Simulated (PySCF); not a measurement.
# C10H14BrFN2O2: results and run times by method

C10H14BrFN2O2 (SMILES O=c1[nH]c(=O)n(CCCCCCBr)cc1F) has 30 atoms, and is taken here as neutral and with spin multiplicity 1. An NMR calculation at the B3LYP/pcSseg-1 level (366 basis functions) finished in 6.9 min in PySCF, on 1 thread of an AMD EPYC 9R14 (Zen 4). Every run below took under ten minutes.

Neighbour distances include: C–Br 1.96 Å, C–F 1.34 Å, C–O 1.20 to 1.21 Å, C–N 1.36 to 1.45 Å. NMR calculations, run with PySCF 2.14.0 (with in-house routines). Settings: pcSseg-1 (366 functions); density fitting. Each run used 1 thread of an AMD EPYC 9R14 (Zen 4).
- PBE: 7.8 min; mean C shielding 99.5 ppm, mean H shielding 28.64 ppm, HOMO–LUMO gap 3.62 eV
- B3LYP: 6.9 min; mean C shielding 97.3 ppm, mean H shielding 28.86 ppm, HOMO–LUMO gap 5.22 eV
- PBE0: 5.2 min; mean C shielding 103.8 ppm, mean H shielding 28.74 ppm, HOMO–LUMO gap 5.62 eV

No ratio to PBE is drawn for B3LYP or PBE0, because of possibly different loads on the hosts. A busy host probably lengthened the runs of PBE, B3LYP and PBE0.

Times are wall-clock times, each measured once on a shared host, where other jobs can slow it. Results belong to these settings; their convergence is not shown here.
